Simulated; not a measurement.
# What PBE and PBE0 cost for CH2O2Si

CH2O2Si (SMILES OC1=[SiH]O1) has 6 atoms, and is taken here as neutral and with spin multiplicity 1. A geometry optimisation at the PBE0-D4/def2-SVPD level (106 basis functions) took 66 s, on 1 thread of an Arm Neoverse N1. Every run below took under five minutes.

Neighbour distances at the start include: Si–O 2.17 Å, Si–C 1.90 Å, C–O 1.25 to 1.33 Å, Si–H 1.55 Å. Geometry optimisations, computed with an electronic-structure code. Settings: def2-SVPD (106 functions). Each one ran with 1 thread of an Arm Neoverse N1.
- PBE-D4: 34 s; energy −478.64013 hartree, dipole 3.04 D
- PBE0-D4: 66 s; energy −478.65341 hartree, dipole 3.13 D

No ratio is drawn from the two times, because of possibly different numbers of steps.

The PBE0-D4 run was launched with `dft run input.yaml --threads 1 --pin off --max-ram 2560MiB --backend cpu --events-out ev --progress --plain --runs-dir out`.

Times are wall-clock times, each measured once on a host shared with other jobs, which makes it rough. The times of the program are those of a development build of December 2026. Unless noted, its times include a search for a lower state from other starts. The results hold for the settings shown, and need not be converged.
